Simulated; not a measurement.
# How long does PBE0 take for Li6H5?

Li6H5 has 11 atoms, and is taken here with a charge of +1 and with spin multiplicity 3, which need not be its ground state. A run at the PBE0-D4/def2-TZVP level (114 basis functions) took 2.1 s, on 4 threads of an Arm Neoverse V2.

Neighbour distances: Li–Li 2.52 to 2.74 Å, Li–H 1.73 to 1.99 Å. Single points, computed with an electronic-structure code. Settings: def2-TZVP (114 functions); unrestricted; no search from other starts. Each one ran with 4 threads of an Arm Neoverse V2.

| Method | Energy (hartree) | Wall time | Notes |
| --- | --- | --- | --- |
| PBE-D4 | −47.72465 | 1.6 s | started from an earlier run |
| r²SCAN-D4 | −47.83873 | 3.0 s | started from an earlier run |
| PBE0-D4 | −47.74405 | 2.1 s |  |

No ratio to PBE-D4 is drawn for r²SCAN-D4 or PBE0-D4, because of different settings or a start from an earlier run.

The PBE0-D4 run was launched with `dft run in.yaml --threads 4 --pin off --events-out ev --progress --plain --max-ram 3916MiB`.

Times are wall-clock times, each measured once on a shared host, where other jobs can slow it. The times of the program are those of a development build of December 2026. The results hold for the settings shown, and need not be converged.
